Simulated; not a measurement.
# The cost of calculations on SnH3I

SnH3I has 5 atoms, and is taken here with a charge of +1 and with spin multiplicity 2. A run at the CCSD(T)/def2-TZVPP level (142 basis functions) took 3.2 min, on 4 threads of an Arm Neoverse V1.

Neighbour distances: Sn–I 2.68 Å, Sn–H 1.70 Å. Single points, run with an electronic-structure code. Settings: unrestricted; core potential. Each run used 4 threads of an Arm Neoverse V1.

| Method | Basis | Energy (hartree) | Correlation energy (hartree) | Wall time | Notes |
| --- | --- | --- | --- | --- | --- |
| PBE-D4 | def2-TZVPP (142 functions) | −513.46100 | – | 39 s |  |
| r²SCAN-D4 | def2-TZVPP (142 functions) | −513.67435 | – | 92 s |  |
| B3LYP-D4 | def2-TZVPP (142 functions) | −513.65560 | – | 58 s |  |
| PBE0-D4 | def2-TZVPP (142 functions) | −513.49649 | – | 63 s |  |
| ωB97M-V | def2-TZVPP (142 functions) | −513.39936 | – | 3.8 min |  |
| B2PLYP | def2-TZVPP (142 functions) | −513.09435 | – | 61 s | 8 frozen orbitals |
| MP2 | def2-QZVPP (254 functions) | −512.64085 | −1.17463 | 2.2 min | 8 frozen orbitals |
| CCSD(T) | def2-TZVPP (142 functions) | −512.26210 | −0.79978 | 3.2 min | 8 frozen orbitals |

No ratio to PBE-D4/def2-TZVPP is drawn for the higher levels, because of different settings or searches for a lower state.

The CCSD(T)/def2-TZVPP run was launched with `dft run in.yaml --threads 4 --pin off --events-out ev --progress --plain --max-ram 10444MiB`.

Each time is the wall time of a single run on a shared host, where other jobs can slow it. The program was a development build of December 2026, and later builds may differ in speed. Unless noted, its times include a search for a lower state from other starts. The results hold for the settings shown, and need not be converged.
